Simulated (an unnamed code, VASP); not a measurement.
# Timings for SbAsO3: PBE and r²SCAN

The system is a crystal of composition SbAsO3. A run at the r²SCAN level (20 atoms, 6×2×4 k mesh) finished in 11 min in VASP, with 4 MPI ranks on an Intel Xeon Platinum 8488C (Sapphire Rapids).

Starting cell: 20 atoms, space group P2_1/c, edges of 4.680, 13.629 and 6.984 Å, angles of 90°, 126.1° and 90°, 17.99 Å³ per atom. Relaxation of cell and atoms, run with the unnamed code. Settings: plane waves to 420 eV with PAW; a 6×2×4 k mesh; no spin polarisation; PBE. Result: relaxed volume 18.26 Å³/atom, gap 3.62 eV.

Another cell: 20 atoms, space group P2_1/c, edges of 4.580, 13.160 and 6.799 Å, angles of 90°, 127.1° and 90°, 16.33 Å³ per atom. Single point with forces, stress and field gradients, run with VASP 6.6.1. Settings: plane waves to 580 eV with PAW (As, O, Sb); a 6×2×4 k mesh; no spin polarisation. r²SCAN took 11 min with 4 MPI ranks on an Intel Xeon Platinum 8488C (Sapphire Rapids). Result: gap 4.03 eV, pressure 3.4 GPa, largest force 1.774 eV/Å.

The forces show that the atoms are well away from equilibrium. The time of r²SCAN includes a first step with PBE, which took 2.9 min. A busy host probably lengthened the run of r²SCAN.

Each step of the r²SCAN run was launched with `mpirun -np 4 vasp_std > vasp.out`.

Times are wall-clock times, each measured once on a shared host, where other jobs can slow it. Gaps are read on the k mesh, which can miss the band edges. The results hold for the settings shown, and need not be converged.
